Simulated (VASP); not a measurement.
# Timings for KAuBr3: PBE, r²SCAN and more

The system is a crystal of composition KAuBr3. A run at the r²SCAN level (5 atoms, 2×2×2 k mesh) finished in 75 s in VASP, with 1 MPI rank on an Intel Xeon Platinum 8488C (Sapphire Rapids). Every run below took under five minutes.

Cell: 5 atoms, space group Pm-3m, edges of 5.413 Å, angles of 90°, 31.73 Å³ per atom. Single points, run with VASP 6.6.1. Settings: no spin polarisation.

| Method | Basis | k mesh | Gap (eV) | Pressure (GPa) | Wall time | Hardware | Notes |
| --- | --- | --- | --- | --- | --- | --- | --- |
| LDA | PAW (Au, Br, K_sv), 500 eV | 4×4×4 | none | −3.5 | 24 s | 1 MPI rank, AMD EPYC 7R13 (Zen 3) |  |
| PBE-D3(BJ) | PAW (Au, Br, K_sv), 500 eV | 4×4×4 | none | −1.3 | 26 s | 1 MPI rank, AMD EPYC 7R13 (Zen 3) |  |
| r²SCAN | PAW (Au, Br, K_sv), 550 eV | 2×2×2 | none | −2.6 | 75 s | 1 MPI rank, Intel Xeon Platinum 8488C (Sapphire Rapids) | also fields on a grid |

No ratio to PBE-D3(BJ) is drawn for r²SCAN, since the runs differ in hardware and settings. The time of r²SCAN includes a first step with PBE, which took 18 s. A busy host probably lengthened the run of r²SCAN.

Each step of the r²SCAN run was launched with `mpirun -np 1 vasp_std > vasp.out`.

Each time is the wall time of a single run on a host shared with other jobs, which makes it rough. The 2×2×2 mesh is coarse, and a denser one would cost more. Results belong to these settings; their convergence is not shown here.
